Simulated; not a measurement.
# C6H5Cl3O2Zr: results and run times by method

C6H5Cl3O2Zr has 17 atoms, and is taken here with a charge of +1 and with spin multiplicity 2. A run at the PBE0-D4/def2-TZVP level (429 basis functions) took 17 s, on one NVIDIA H100 GPU and 2 threads of an AMD EPYC 7R13 (Zen 3). Every run below took under a minute.

Neighbour distances include: Zr–Cl 2.36 Å, Zr–C 2.51 to 2.53 Å, C–O 1.22 to 1.36 Å, C–C 1.42 to 1.49 Å. Single points, run with an electronic-structure code. Settings: def2-TZVP (429 functions); unrestricted; no search from other starts; density fitting; core potential. Hardware for each run: one NVIDIA H100 GPU and 2 threads of an AMD EPYC 7R13 (Zen 3).

| Method | Energy (hartree) | Wall time | Notes |
| --- | --- | --- | --- |
| BLYP-D4 | −1809.79878 | 14 s | started from an earlier run |
| PBE-D4 | −1808.93677 | 10 s | started from an earlier run |
| PBE0-D4 | −1809.01289 | 17 s |  |

No ratio to PBE-D4 is drawn for PBE0-D4, since the runs differ in settings.

The PBE0-D4 run was launched with `dft run in.yaml --threads 2 --pin off --events-out ev --progress --plain --max-ram 32768MiB --backend cuda --devices 0, --max-vram 18GiB`.

Each time is the wall time of a single run on a shared host, where other jobs can slow it. Other jobs may have used the GPU too. The times of the program are those of a development build of December 2026. The results hold for the settings shown, and need not be converged.
